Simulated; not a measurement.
# The cost of calculations on CH4BFO2

CH4BFO2 has 9 atoms, and is taken here as neutral and with spin multiplicity 1. A run at the CCSD(T)/def2-TZVPP level (211 basis functions) finished in 1.8 min, on 4 threads of an Intel Xeon at 2.5 GHz.

Neighbour distances include: B–F 1.33 Å, C–O 1.44 Å, B–O 1.24 to 1.64 Å, O–H 0.97 Å. The geometry need not be a minimum. Single points, computed with an electronic-structure code. Hardware for each run: 4 threads of an Intel Xeon at 2.5 GHz.

| Method | Basis | Energy (hartree) | Correlation energy (hartree) | HOMO–LUMO gap (eV) | Wall time | Notes |
| --- | --- | --- | --- | --- | --- | --- |
| LDA | def2-TZVPP (211 functions) | −313.52068 | – | – | 3.3 s |  |
| PBE-D4 | def2-TZVPP (211 functions) | −315.53622 | – | – | 4.1 s |  |
| B97M-V | def2-TZVPP (211 functions) | −315.80810 | – | – | 11 s |  |
| r²SCAN-D4 | def2-TZVPP (211 functions) | −315.72602 | – | – | 5.5 s |  |
| HF | STO-3G (29 functions) | −309.89158 | – | – | 0.46 s |  |
| B3LYP-D4 | def2-TZVPP (211 functions) | −315.89812 | – | – | 5.5 s |  |
| PBE0-D4 | def2-TZVPP (211 functions) | −315.54276 | – | 7.56 | 6.0 s |  |
| ωB97M-V | def2-TZVPP (211 functions) | −315.78216 | – | – | 11 s |  |
| PBE-QIDH | def2-TZVPP (211 functions) | −315.49947 | – | – | 9.0 s | 5 frozen orbitals |
| MP2 | def2-QZVPP (405 functions) | −315.36778 | −1.07950 | – | 29 s | 5 frozen orbitals |
| RPA@PBE | def2-TZVPP (211 functions) | −315.75917 | −1.54418 | – | 8.0 s | 5 frozen orbitals |
| CCSD(T) | def2-TZVPP (211 functions) | −315.32450 | −1.05110 | – | 1.8 min | 5 frozen orbitals |

With matching settings and hardware, PBE-QIDH/def2-TZVPP took about 2.2 times as long as PBE-D4/def2-TZVPP, RPA@PBE/def2-TZVPP about 2.0 times and CCSD(T)/def2-TZVPP about 26 times. No ratio to PBE-D4/def2-TZVPP is drawn for MP2/def2-QZVPP, since the runs differ in settings.

The CCSD(T)/def2-TZVPP run was launched with `dft run in.yaml --threads 4 --pin off --events-out ev --progress --plain --max-ram 9574MiB`.

Times are wall-clock times, each measured once on a shared host, where other jobs can slow it. The program was a development build of December 2026, and later builds may differ in speed. Unless noted, its times include a search for a lower state from other starts. The results hold for the settings shown, and need not be converged.
